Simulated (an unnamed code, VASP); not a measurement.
# Timings for WGaN3: PBEsol and r²SCAN

The system is a crystal of composition WGaN3. A relaxation of cell and atoms at the r²SCAN+rVV10 level (10 atoms, 8×8×4 k mesh) needed 67 s in the unnamed code, on 4 threads of an Arm Neoverse V2.

Starting cell: 10 atoms, space group Cmcm, edges of 4.920, 4.920 and 7.508 Å, angles of 90°, 90° and 145.9°, 10.20 Å³ per atom. Relaxation of cell and atoms, computed with the unnamed code. Settings: plane waves to 500 eV with PAW; an 8×8×4 k mesh; no spin polarisation. r²SCAN+rVV10 took 67 s on 4 threads of an Arm Neoverse V2. Result: relaxed volume 10.21 Å³/atom, no gap.

The cell is the same as at the start above. Single point with forces, stress and fields on a grid, computed with VASP 6.6.1. Settings: plane waves to 520 eV with PAW (Ga_d, N, W_sv); a 6×6×4 k mesh; no spin polarisation; PBEsol. Result: no gap, pressure 1.0 GPa, largest force 0.098 eV/Å.

The r²SCAN+rVV10 run was launched with `dft run input.yaml --threads 4 --pin off --max-ram 4608MiB --backend cpu --events-out ev --progress --plain --runs-dir out`.

Times are wall-clock times, each measured once on a shared host, where other jobs can slow it. The times of the unnamed code are those of a development build of December 2026. The results hold for the settings shown, and need not be converged.
